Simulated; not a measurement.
# Cs2RuTlF6: results and run times by method

The system is a crystal of composition Cs2RuTlF6. A run at the r²SCAN level (10 atoms, 8×8×8 k mesh) took 8.9 min, on 2 threads of an AMD EPYC (Zen 3). Every run below took under ten minutes.

Cell: 10 atoms, space group Fm-3m, edges of 6.675 Å, angles of 60°, 21.03 Å³ per atom. Single points with forces, stress, bands on a path, DOS, Bader charges and populations, computed with an electronic-structure code. Settings: an 8×8×8 k mesh; spin-polarised. Each run used 2 threads of an AMD EPYC (Zen 3).
- PBE (plane waves to 420 eV with PAW; started from an earlier run): 3.1 min; no gap, pressure 0.0 GPa, largest force 0.001 eV/Å, net moment 1.00 μB
- PBEsol (plane waves to 420 eV with PAW; also fields on a grid): 3.6 min; no gap, pressure −2.9 GPa, largest force 0.255 eV/Å, net moment 1.00 μB
- r²SCAN (plane waves to 500 eV with PAW): 8.9 min; no gap, pressure −2.3 GPa, largest force 0.190 eV/Å, net moment 1.00 μB

No ratio to PBE is drawn for r²SCAN, since the runs differ in settings.

The r²SCAN run was launched with `dft run input.yaml --threads 2 --pin off --max-ram 5120MiB --backend cpu --events-out ev --progress --plain --runs-dir out`.

Times are wall-clock times, each measured once on a host shared with other jobs, which makes it rough. The times of the program are those of a development build of December 2026. With spin, its times can include a search for a lower state. Some runs may not have reached the lowest state. Results belong to these settings; their convergence is not shown here.
